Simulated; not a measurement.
How long does CCSD(T) take for GeH4O4?

GeH4O4 has 9 atoms, and is taken here as neutral and with spin multiplicity 1. A run at the CCSD(T)/def2-SVP level (108 basis functions) took 8.0 s, on 4 threads of an Arm Neoverse V2, building on an earlier run. Every run below took under ten seconds.

Neighbour distances: Ge–O 1.78 to 1.84 Å, O–O 1.48 Å, Ge–H 1.54 Å, O–H 0.98 Å. Single points, computed with an electronic-structure code. Hardware for each run: 4 threads of an Arm Neoverse V2.

Method      Basis                      Energy (hartree)  Correlation energy (hartree)  HOMO–LUMO gap (eV)  Dipole (D)  Wall time  Notes
LDA         def2-TZVP (196 functions)  −2375.11217       –                             4.38                –           0.85 s     no search from other starts; started from an earlier run
PBE-D4      def2-TZVP (196 functions)  −2379.80303       –                             4.51                1.83        1.6 s      no search from other starts; started from an earlier run; also forces
r²SCAN-D4   def2-TZVP (196 functions)  −2380.26897       –                             5.25                –           2.7 s      no search from other starts; started from an earlier run
HF          def2-TZVP (196 functions)  −2377.24554       –                             16.05               –           1.2 s      no search from other starts; started from an earlier run
PBE0-D4     def2-TZVP (196 functions)  −2379.83990       –                             7.72                –           2.1 s      no search from other starts; started from an earlier run
r²SCAN0-D4  def2-TZVP (196 functions)  −2380.19299       –                             8.22                –           3.4 s      no search from other starts; started from an earlier run
ωB97M-V     def2-TZVP (196 functions)  −2380.21666       –                             12.30               –           6.5 s      no search from other starts; started from an earlier run
B2PLYP      6-31G (71 functions)       −2379.10647       –                             –                   –           1.1 s      13 frozen orbitals
MP2         def2-TZVP (196 functions)  −2378.45706       −1.21149                      –                   –           1.9 s      13 frozen orbitals; no search from other starts; started from an earlier run
RPA@PBE     def2-TZVP (196 functions)  −2378.99110       −1.83103                      –                   –           3.1 s      13 frozen orbitals; no search from other starts; started from an earlier run
CCSD(T)     def2-SVP (108 functions)   −2377.61984       −1.02802                      –                   –           8.0 s      13 frozen orbitals; no search from other starts; started from an earlier run

No ratio to PBE-D4/def2-TZVP is drawn for the higher levels, since the runs differ in settings.

The CCSD(T)/def2-SVP run was launched with:
    dft run in.yaml --threads 4 --pin off --events-out ev --progress --plain --max-ram 3916MiB

Each time is the wall time of a single run on a host shared with other jobs, which makes it rough. The program was a development build of December 2026, and later builds may differ in speed. Unless noted, its times include a search for a lower state from other starts. Results belong to these settings; their convergence is not shown here.
